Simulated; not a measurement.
# How long does CCSD(T) take for CH8Si2Sn?

CH8Si2Sn (SMILES C[SiH2][Sn][SiH3]) has 12 atoms, and is taken here as neutral and with spin multiplicity 1. A run at the CCSD(T)/def2-SVP level (116 basis functions) needed 7.2 s, on 2 threads of an Intel Xeon 6975P-C (Granite Rapids). Every run below took under ten seconds.

Neighbour distances: Sn–Si 2.65 Å, Si–C 1.89 Å, Si–H 1.50 to 1.51 Å, C–H 1.10 Å. Single points, run with an electronic-structure code. Settings: core potential. Hardware for each run: 2 threads of an Intel Xeon 6975P-C (Granite Rapids).
- PBE0 (def2-TZVPD, 251 functions; also forces): 6.9 s; energy −835.93461 hartree, HOMO–LUMO gap 3.04 eV, dipole 1.60 D
- MP2 (def2-TZVPP, 277 functions; 15 frozen orbitals): 6.3 s; energy −834.51322 hartree, correlation energy −0.74496 hartree
- CCSD(T) (def2-SVP, 116 functions; 15 frozen orbitals): 7.2 s; energy −834.04497 hartree, correlation energy −0.53079 hartree

No ratio to PBE0/def2-TZVPD is drawn for MP2/def2-TZVPP or CCSD(T)/def2-SVP, since the runs differ in settings.

Another geometry was used too. Neighbour distances: Sn–Si 2.61 to 2.62 Å, Si–C 1.91 Å, Si–H 1.47 to 1.48 Å, C–H 1.08 to 1.09 Å. Single point, run with an electronic-structure code. Settings: def2-SVP (116 functions); no search from other starts; core potential. r²SCAN-D4 took 1.2 s on 2 threads of an Intel Xeon 6975P-C (Granite Rapids). Result: energy −835.96827 hartree.

The CCSD(T)/def2-SVP run was launched with `dft run input.yaml --threads 2 --pin off --max-ram 4350MiB --events-out events.jsonl --progress --plain --runs-dir runs`.

Each time is the wall time of a single run on a host shared with other jobs, which makes it rough. The program was a development build of December 2026, and later builds may differ in speed. Unless noted, its times include a search for a lower state from other starts. Results belong to these settings; their convergence is not shown here.
